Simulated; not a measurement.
# SrMn2As2: results and run times by method

The system is a crystal of composition SrMn2As2. A relaxation of cell and atoms at the r²SCAN level (5 atoms, 6×6×4 k mesh) needed 16 s, on 8 threads of an AMD EPYC 9R45 (Zen 5). Every run below took under five minutes.

Starting cell: 5 atoms, space group P-3m1, edges of 4.076, 4.076 and 7.351 Å, angles of 90°, 90° and 120°, 21.16 Å³ per atom. Relaxations of cell and atoms, computed with an electronic-structure code. Settings: spin-polarised.

| Method | Basis | k mesh | Relaxed volume (Å³/atom) | Gap (eV) | Net moment (μB) | Wall time | Hardware | Notes |
| --- | --- | --- | --- | --- | --- | --- | --- | --- |
| PBEsol-D4 | PAW, 420 eV | 8×8×4 | 19.11 | none | 4.49 | 48 s | 2 threads, Intel Xeon 6975P-C (Granite Rapids) |  |
| RPBE-D3(BJ) | PAW, 420 eV | 8×8×4 | 16.72 | none | 3.98 | 59 s | 2 threads, Intel Xeon 6975P-C (Granite Rapids) |  |
| r²SCAN | PAW, 500 eV | 6×6×4 | 23.22 | 0.41 | 0.00 | 16 s | 8 threads, AMD EPYC 9R45 (Zen 5) | also populations |

No ratio to PBEsol-D4 is drawn for r²SCAN, since the runs differ in hardware and settings.

The r²SCAN run was launched with `dft run input.yaml --threads 8 --pin off --max-ram 20480MiB --backend cpu --events-out ev --progress --plain --runs-dir out`.

Times are wall-clock times, each measured once on a host shared with other jobs, which makes it rough. The times of the program are those of a development build of December 2026. With spin, its times can include a search for a lower state. Gaps are read on the k mesh, which can miss the band edges. Some runs may not have reached the lowest state. The results hold for the settings shown, and need not be converged.
